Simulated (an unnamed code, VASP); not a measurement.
# BiH2: results and run times by method

The system is a crystal of composition BiH2. A relaxation of cell and atoms at the r²SCAN level (3 atoms, 8×8×8 k mesh) took 25 s in the unnamed code, on 1 thread of an Arm Neoverse V1.

Starting cell: 3 atoms, space group Fm-3m, edges of 2.920 Å, angles of 60°, 5.87 Å³ per atom. Relaxation of cell and atoms, run with the unnamed code. Settings: plane waves to 500 eV with PAW; an 8×8×8 k mesh; no spin polarisation. r²SCAN took 25 s on 1 thread of an Arm Neoverse V1. Result: relaxed volume 13.61 Å³/atom, no gap.

Another cell: 3 atoms, space group Fm-3m, edges of 3.886 Å, angles of 60°, 13.83 Å³ per atom. Single point, run with VASP 6.6.1. Settings: plane waves to 520 eV with PAW (Bi_d, H); an 8×8×8 k mesh; no spin polarisation; PBE with 1 MPI rank on an Intel Xeon 6975P-C (Granite Rapids). Result: no gap, pressure 0.0 GPa.

The r²SCAN run was launched with `dft run input.yaml --threads 1 --pin off --max-ram 2560MiB --backend cpu --events-out ev --progress --plain --runs-dir out`.

Each time is the wall time of a single run on a host shared with other jobs, which makes it rough. The unnamed code was a development build of December 2026, and later builds may differ in speed. Results belong to these settings; their convergence is not shown here.
